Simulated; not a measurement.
# BaMg2H6 at 3 levels of theory: results, times and hardware

The system is a crystal of composition BaMg2H6. A run at the r²SCAN level (9 atoms, 6×6×8 k mesh) needed 89 s, on 1 thread of an Intel Xeon Gold 6455B (Sapphire Rapids). Every run below took under five minutes.

Cell: 9 atoms, space group P4/mmm, edges of 5.580, 5.580 and 4.050 Å, angles of 90°, 14.01 Å³ per atom. Single points with forces, stress, bands on a path, DOS, Bader charges, populations and fields on a grid, run with an electronic-structure code. Settings: a 6×6×8 k mesh; no spin polarisation. Hardware for each run: 1 thread of an Intel Xeon Gold 6455B (Sapphire Rapids).
- LDA (plane waves to 420 eV with PAW): 90 s; gap 2.06 eV, pressure −2.5 GPa, largest force 0.082 eV/Å
- PBE (plane waves to 420 eV with PAW): 63 s; gap 2.45 eV, pressure 0.0 GPa, largest force 0.002 eV/Å
- r²SCAN (plane waves to 500 eV with PAW): 89 s; gap 3.13 eV, pressure −0.4 GPa, largest force 0.010 eV/Å

No ratio to PBE is drawn for r²SCAN, since the runs differ in settings.

The r²SCAN run was launched with `dft run input.yaml --threads 1 --pin off --max-ram 2560MiB --backend cpu --events-out ev --progress --plain --runs-dir out`.

Each time is the wall time of a single run on a host shared with other jobs, which makes it rough. The program was a development build of December 2026, and later builds may differ in speed. Gaps are read on the k mesh, which can miss the band edges. The results hold for the settings shown, and need not be converged.
